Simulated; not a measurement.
# InSiNH5F3: results and run times by method

InSiNH5F3 (SMILES F[Si](F)(F)[NH2+][InH3-]) has 11 atoms, and is taken here as neutral and with spin multiplicity 1. A run at the CCSD(T)/def2-SVP level (125 basis functions) took 21 s, on 2 threads of an Intel Xeon 6975P-C (Granite Rapids). Every run below took under a minute.

Neighbour distances include: In–N 2.52 Å, Si–F 1.59 to 1.60 Å, Si–N 1.73 Å, In–H 1.74 Å. Single points, computed with an electronic-structure code. Settings: core potential. Each run used 2 threads of an Intel Xeon 6975P-C (Granite Rapids).
- PBE0 (def2-SVPD, 185 functions; also forces): 6.3 s; energy −836.28884 hartree, HOMO–LUMO gap 6.69 eV, dipole 3.02 D
- MP2 (def2-TZVPP, 286 functions; 13 frozen orbitals): 9.3 s; energy −835.61105 hartree, correlation energy −1.38870 hartree
- CCSD(T) (def2-SVP, 125 functions; 13 frozen orbitals): 21 s; energy −834.61935 hartree, correlation energy −0.98280 hartree

No ratio to PBE0/def2-SVPD is drawn for MP2/def2-TZVPP or CCSD(T)/def2-SVP, since the runs differ in settings.

Another geometry was used too. Neighbour distances include: In–N 2.53 Å, Si–F 1.57 to 1.58 Å, Si–N 1.72 Å, In–H 1.70 to 1.71 Å. Single point, run with an electronic-structure code. Settings: def2-SVP (125 functions); no search from other starts; core potential. r²SCAN-D4 took 1.5 s on 2 threads of an Intel Xeon 6975P-C (Granite Rapids). Result: energy −836.61784 hartree, HOMO–LUMO gap 5.66 eV.

The CCSD(T)/def2-SVP run was launched with `dft run input.yaml --threads 2 --pin off --max-ram 5220MiB --events-out events.jsonl --progress --plain --runs-dir runs`.

Times are wall-clock times, each measured once on a host shared with other jobs, which makes it rough. The times of the program are those of a development build of December 2026. Unless noted, its times include a search for a lower state from other starts. The results hold for the settings shown, and need not be converged.
